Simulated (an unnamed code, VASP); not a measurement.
# PtSnI6: results and run times by method

The system is a crystal of composition PtSnI6. A relaxation of cell and atoms at the r²SCAN+rVV10 level (8 atoms, 4×4×4 k mesh) finished in 99 s in the unnamed code, on 4 threads of an Arm Neoverse V1.

Starting cell: 8 atoms, space group R-3m, edges of 7.615 Å, angles of 109.8°, 41.91 Å³ per atom. Relaxation of cell and atoms, run with the unnamed code. Further output: fields on a grid. Settings: plane waves to 500 eV with PAW; a 4×4×4 k mesh; no spin polarisation. r²SCAN+rVV10 took 99 s on 4 threads of an Arm Neoverse V1. Result: relaxed volume 42.67 Å³/atom, gap 0.08 eV.

The cell is the same as at the start above. Single point with forces and stress, run with VASP 6.6.1. Settings: plane waves to 500 eV with PAW (I, Pt, Sn_d); a 4×4×4 k mesh; no spin polarisation; PBEsol. Result: no gap, pressure 0.0 GPa.

The r²SCAN+rVV10 run was launched with `dft run input.yaml --threads 4 --pin off --max-ram 4608MiB --backend cpu --events-out ev --progress --plain --runs-dir out`.

Times are wall-clock times, each measured once on a host shared with other jobs, which makes it rough. The unnamed code was a development build of December 2026, and later builds may differ in speed. Gaps are read on the k mesh, which can miss the band edges. Results belong to these settings; their convergence is not shown here.
